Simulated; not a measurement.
# Pb4TeSe3 at 2 levels of theory: results, times and hardware

The system is a crystal of composition Pb4TeSe3. A run at the r²SCAN level (8 atoms, 8×8×8 k mesh) finished in 75 s, on 4 threads of an Arm Neoverse N1, building on an earlier run. Every run below took under five minutes.

Cell: 8 atoms, space group I4/mmm, edges of 7.728 Å, angles of 131.7°, 131.7° and 70.7°, 31.49 Å³ per atom. Single points, run with an electronic-structure code. Settings: no spin polarisation. Hardware for each run: 4 threads of an Arm Neoverse N1.
- PBE (plane waves to 420 eV with PAW; 4×4×4 mesh; also forces and stress): 7.8 s; gap 0.29 eV, pressure 0.0 GPa, largest force 0.009 eV/Å
- r²SCAN (plane waves to 500 eV with PAW; 8×8×8 mesh; started from an earlier run; also analysis of states): 75 s; gap 0.55 eV

No ratio is drawn from the two times, since the runs differ in settings.

The r²SCAN run was launched with `dft run input.yaml --threads 4 --pin off --max-ram 8192MiB --backend cpu --events-out ev --progress --plain --runs-dir out`.

Times are wall-clock times, each measured once on a host shared with other jobs, which makes it rough. The times of the program are those of a development build of December 2026. Gaps are read on the k mesh, which can miss the band edges. Results belong to these settings; their convergence is not shown here.
